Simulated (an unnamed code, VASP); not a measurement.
# What r²SCAN cost for LaAu2Si2

The system is a periodic cell of composition LaAu2Si2. A run at the r²SCAN level (25 atoms, 3×3×3 k mesh) needed 12 s in the unnamed code, on 8 threads of an AMD EPYC 7R43 (Zen 3).

Cell: 25 atoms, space group I4/mmm, edges of 8.528 Å, angles of 106.4°, 111° and 111°, 19.06 Å³ per atom. Single point with forces and stress, computed with VASP 6.6.1. Settings: plane waves to 500 eV with PAW (Au, La, Si); a 3×3×3 k mesh; no spin polarisation; PBEsol. Result: no gap, pressure −0.2 GPa.

Another cell: 25 atoms, space group I4/mmm, edges of 8.604 Å, angles of 107°, 110.7° and 110.7°, 19.59 Å³ per atom. Single point with forces and stress, run with the unnamed code. Settings: plane waves to 500 eV with PAW; a 3×3×3 k mesh; no spin polarisation. r²SCAN took 12 s on 8 threads of an AMD EPYC 7R43 (Zen 3). Result: no gap, pressure −0.1 GPa, largest force 0.024 eV/Å.

The r²SCAN run was launched with `dft run input.yaml --threads 8 --pin off --max-ram 14336MiB --backend cpu --events-out ev --progress --plain --runs-dir out`.

Each time is the wall time of a single run on a shared host, where other jobs can slow it. The unnamed code was a development build of December 2026, and later builds may differ in speed. The results hold for the settings shown, and need not be converged.
